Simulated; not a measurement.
# Timings for AlSnSiNH6: HF and r²SCAN

AlSnSiNH6 has 10 atoms, and is taken here as neutral and with spin multiplicity 1. A run at the r²SCAN-D4/def2-SVP level (106 basis functions) finished in 1.4 s, on 2 threads of an Intel Xeon 6975P-C (Granite Rapids).

Neighbour distances include: Al–Sn 2.65 Å, Sn–N 2.02 Å, Si–N 1.74 Å, Al–N 1.90 Å. Single points, run with an electronic-structure code. Each one ran with 2 threads of an Intel Xeon 6975P-C (Granite Rapids).

| Method | Basis | Energy (hartree) | HOMO–LUMO gap (eV) | Wall time | Notes |
| --- | --- | --- | --- | --- | --- |
| r²SCAN-D4 | def2-SVP (106 functions) | −804.37081 | 2.66 | 1.4 s | no search from other starts; core potential |
| HF | STO-3G (56 functions) | −6545.09311 | – | 0.52 s |  |

No cost ratio is given, since the runs differ in settings.

The r²SCAN-D4/def2-SVP run was launched with `dft run input.yaml --threads 2 --pin off --max-ram 4350MiB --events-out events.jsonl --progress --plain --runs-dir runs`.

Times are wall-clock times, each measured once on a shared host, where other jobs can slow it. The program was a development build of December 2026, and later builds may differ in speed. Unless noted, its times include a search for a lower state from other starts. The results hold for the settings shown, and need not be converged.
